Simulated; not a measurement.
# SrNbO3: results and run times by method

The system is a crystal of composition SrNbO3. A run at the r²SCAN level (10 atoms, 10×10×10 k mesh) finished in 9.1 min, on 1 thread of an Arm Neoverse V2.

Cell: 10 atoms, space group Imma, edges of 5.732 Å, angles of 120°, 90.2° and 119.8°, 13.34 Å³ per atom. Single points with forces, stress, bands on a path, DOS, Bader charges, populations and fields on a grid, run with an electronic-structure code. Settings: a 10×10×10 k mesh; no spin polarisation. Hardware for each run: 1 thread of an Arm Neoverse V2.

| Method | Basis | Gap (eV) | Pressure (GPa) | Largest force (eV/Å) | Wall time |
| --- | --- | --- | --- | --- | --- |
| PBE | PAW, 420 eV | none | 0.0 | 0.001 | 5.3 min |
| r²SCAN | PAW, 500 eV | none | −3.3 | 0.025 | 9.1 min |

No ratio is drawn from the two times, since the runs differ in settings.

The r²SCAN run was launched with `dft run input.yaml --threads 1 --pin off --max-ram 2560MiB --backend cpu --events-out ev --progress --plain --runs-dir out`.

Times are wall-clock times, each measured once on a host shared with other jobs, which makes it rough. The program was a development build of December 2026, and later builds may differ in speed. The results hold for the settings shown, and need not be converged.
